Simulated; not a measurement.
# What PBE and MP2 cost for Al15As14H36

Al15As14H36 has 65 atoms, and is taken here with a charge of −1 and with spin multiplicity 1. A run at the MP2/def2-SVP level (898 basis functions) finished in 22 s, on one NVIDIA H100 GPU and 11 threads of an AMD EPYC 7R13 (Zen 3), building on an earlier run. Every run below took under a minute.

Neighbour distances: Al–As 2.43 to 2.68 Å, Al–Al 3.01 Å, As–H 1.52 to 1.54 Å, Al–H 1.60 to 1.68 Å. Single points, computed with an electronic-structure code. Settings: no search from other starts; started from an earlier run. Each one ran with one NVIDIA H100 GPU and 11 threads of an AMD EPYC 7R13 (Zen 3).

| Method | Basis | Energy (hartree) | Correlation energy (hartree) | HOMO–LUMO gap (eV) | Wall time | Notes |
| --- | --- | --- | --- | --- | --- | --- |
| PBE-D4 | def2-TZVP (1443 functions) | −34954.83089 | – | 3.23 | 11 s | density fitting |
| r²SCAN-D4 | def2-SVP (898 functions) | −34956.03354 | – | 3.62 | 8.5 s | density fitting |
| PBE0-D4 | def2-TZVP (1443 functions) | −34956.15304 | – | 4.83 | 20 s | density fitting |
| MP2 | def2-SVP (898 functions) | −34928.87919 | −4.46044 | – | 22 s | 201 frozen orbitals |

No ratio to PBE-D4/def2-TZVP is drawn for r²SCAN-D4/def2-SVP, PBE0-D4/def2-TZVP or MP2/def2-SVP, because of different settings or a start from an earlier run.

The MP2/def2-SVP run was launched with `dft run in.yaml --threads 11 --pin off --events-out ev --progress --plain --max-ram 174080MiB --backend cuda --devices 0, --max-vram 75GiB`.

Each time is the wall time of a single run on a shared host, where other jobs can slow it. The program was a development build of December 2026, and later builds may differ in speed. The results hold for the settings shown, and need not be converged.
